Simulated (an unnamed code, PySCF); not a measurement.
# C4H6OSeSi at 4 levels of theory: results, times and hardware

C4H6OSeSi (SMILES [SeH][SiH2]c1ccco1) has 13 atoms, and is taken here as neutral and with spin multiplicity 1. A run at the CCSD(T)/def2-SVP level (150 basis functions) took 40 s in the unnamed code, on 4 threads of an Arm Neoverse V1.

Neighbour distances include: Si–Se 2.30 Å, Si–C 1.86 Å, C–O 1.35 to 1.38 Å, C–C 1.37 to 1.43 Å. Single points, computed with the unnamed code. Each one ran with 4 threads of an Arm Neoverse V1.
- MP2 (def2-TZVPP, 329 functions; 19 frozen orbitals): 12 s; energy −2919.96124 hartree, correlation energy −1.25850 hartree
- CCSD(T) (def2-SVP, 150 functions; 19 frozen orbitals): 40 s; energy −2919.16186 hartree, correlation energy −1.12027 hartree

No cost ratio is given, since the runs differ in settings.

Another geometry was used too. Neighbour distances include: Si–Se 2.29 Å, Si–C 1.87 Å, C–O 1.34 to 1.36 Å, C–C 1.36 to 1.41 Å. TDDFT calculation with polarisability, run with PySCF 2.14.0 (with in-house routines). Settings: def2-SVPD (216 functions); density fitting; PBE0 (6 singlets and 2 triplets). Result: lowest singlet excitation 5.34 eV, HOMO–LUMO gap 6.31 eV.

Neighbour distances include: Si–Se 2.29 Å, Si–C 1.87 Å, C–O 1.34 to 1.36 Å, C–C 1.36 to 1.41 Å. Single point, run with the unnamed code. Settings: def2-SVP (150 functions); no search from other starts. r²SCAN-D4 took 2.2 s on 4 threads of an Arm Neoverse V1. Result: energy −2921.59324 hartree.

The CCSD(T)/def2-SVP run was launched with `dft run input.yaml --threads 4 --pin off --max-ram 7830MiB --events-out events.jsonl --progress --plain --runs-dir runs`.

Times are wall-clock times, each measured once on a shared host, where other jobs can slow it. The times of the unnamed code are those of a development build of December 2026. Unless noted, its times include a search for a lower state from other starts. Results belong to these settings; their convergence is not shown here.
